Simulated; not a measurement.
# Nb3Cl8 at 3 levels of theory: results, times and hardware

The system is a periodic cell of composition Nb3Cl8. A relaxation of cell and atoms at the r²SCAN level (22 atoms, 6×6×4 k mesh) finished in 2.2 min, on 8 threads of an Intel Xeon Platinum 8488C (Sapphire Rapids). Every run below took under five minutes.

Starting cell: 22 atoms, space group P-3m1, edges of 6.727, 6.727 and 12.217 Å, angles of 90°, 90° and 120°, 21.76 Å³ per atom. Relaxations of cell and atoms, run with an electronic-structure code. Settings: a 6×6×4 k mesh; no spin polarisation. Each one ran with 8 threads of an Intel Xeon Platinum 8488C (Sapphire Rapids).
- PBE (plane waves to 420 eV with PAW): 2.1 min; relaxed volume 25.78 Å³/atom, no gap
- PBEsol (plane waves to 420 eV with PAW): 68 s; relaxed volume 22.79 Å³/atom, no gap
- r²SCAN (plane waves to 500 eV with PAW): 2.2 min; relaxed volume 23.09 Å³/atom, no gap

No ratio to PBE is drawn for r²SCAN, since the runs differ in settings.

The r²SCAN run was launched with `dft run input.yaml --threads 8 --pin off --max-ram 22528MiB --backend cpu --events-out ev --progress --plain --runs-dir out`.

Each time is the wall time of a single run on a shared host, where other jobs can slow it. The program was a development build of December 2026, and later builds may differ in speed. The results hold for the settings shown, and need not be converged.
